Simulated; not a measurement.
# How long does r²SCAN take for Rb2TiCl6?

The system is a crystal of composition Rb2TiCl6. A relaxation of cell and atoms at the r²SCAN+rVV10 level (9 atoms, 6×6×6 k mesh) finished in 3.1 min, on 4 threads of an Intel Xeon Platinum 8259CL (Cascade Lake).

Starting cell: 9 atoms, space group Immm, edges of 8.256 Å, angles of 144.6°, 127° and 65.4°, 28.57 Å³ per atom. Relaxation of cell and atoms, computed with an electronic-structure code. Further output: fields on a grid. Settings: plane waves to 500 eV with PAW; a 6×6×6 k mesh; no spin polarisation. r²SCAN+rVV10 took 3.1 min on 4 threads of an Intel Xeon Platinum 8259CL (Cascade Lake). Result: relaxed volume 28.69 Å³/atom, gap 1.13 eV.

Starting cell: 9 atoms, space group Immm, edges of 8.467 Å, angles of 146.3°, 131.7° and 60.2°, 27.72 Å³ per atom. Relaxation of cell and atoms, computed with an electronic-structure code. Settings: plane waves to 420 eV with PAW; a 6×6×6 k mesh; no spin polarisation. PBEsol took 63 s on 4 threads of an Intel Xeon Platinum 8259CL (Cascade Lake). Result: relaxed volume 28.57 Å³/atom, gap 0.91 eV.

The r²SCAN+rVV10 run was launched with `dft run input.yaml --threads 4 --pin off --max-ram 4608MiB --backend cpu --events-out ev --progress --plain --runs-dir out`.

Times are wall-clock times, each measured once on a shared host, where other jobs can slow it. The times of the program are those of a development build of December 2026. Gaps are read on the k mesh, which can miss the band edges. Results belong to these settings; their convergence is not shown here.
